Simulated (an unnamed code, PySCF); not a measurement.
How long does CCSD(T) take for CH5BFNO?

CH5BFNO (SMILES NBOCF) has 10 atoms, and is taken here as neutral and with spin multiplicity 1. A run at the CCSD(T)/def2-TZVPP level (225 basis functions) took 87 s in the unnamed code, on 4 threads of an Arm Neoverse V2.

Neighbour distances include: C–F 1.37 Å, C–O 1.37 Å, B–O 1.38 Å, B–N 1.39 Å. Single points, computed with the unnamed code. Hardware for each run: 4 threads of an Arm Neoverse V2.

Method     Basis                       Energy (hartree)  Correlation energy (hartree)  HOMO–LUMO gap (eV)  Dipole (D)  Wall time  Notes
PBE-D4     def2-TZVPP (225 functions)  −295.66304        –                             6.69                2.13        1.6 s      also forces
r²SCAN-D4  def2-TZVPP (225 functions)  −295.84655        –                             7.40                2.15        3.0 s      also forces
PBE0-D4    def2-TZVPP (225 functions)  −295.67690        –                             9.09                –           1.6 s
ωB97M-V    def2-TZVPP (225 functions)  −295.89629        –                             12.90               2.14        6.5 s      also forces
ωB97X-V    def2-TZVPP (225 functions)  −295.90216        –                             13.51               –           4.5 s
B2PLYP     def2-TZVPP (225 functions)  −295.79159        –                             –                   –           3.0 s      5 frozen orbitals
MP2        def2-QZVPP (435 functions)  −295.48709        −1.03980                      –                   –           13 s       5 frozen orbitals
CCSD(T)    def2-TZVPP (225 functions)  −295.45860        −1.02514                      –                   –           87 s       5 frozen orbitals

At the same numerical settings on the same kind of machine, r²SCAN-D4/def2-TZVPP took about 1.9 times as long as PBE-D4/def2-TZVPP, and ωB97M-V/def2-TZVPP about 4.2 times. No ratio to PBE-D4/def2-TZVPP is drawn for the other higher levels, since the runs differ in settings.

Another geometry was used too. Neighbour distances include: C–F 1.38 Å, C–O 1.37 Å, B–O 1.38 Å, B–N 1.40 Å. NMR calculations, computed with PySCF 2.14.0 (with in-house routines). Settings: pcSseg-2 (250 functions); density fitting. Each run used 1 thread of an Arm Neoverse V1.

Method  Mean C shielding (ppm)  Mean H shielding (ppm)  HOMO–LUMO gap (eV)
PBE     71.6                    26.62                   6.45
B3LYP   73.9                    26.97                   8.17

The CCSD(T)/def2-TZVPP run was launched with:
    dft run in.yaml --threads 4 --pin off --events-out ev --progress --plain --max-ram 10444MiB

Times are wall-clock times, each measured once on a host shared with other jobs, which makes it rough. The unnamed code was a development build of December 2026, and later builds may differ in speed. Unless noted, its times include a search for a lower state from other starts. Results belong to these settings; their convergence is not shown here.
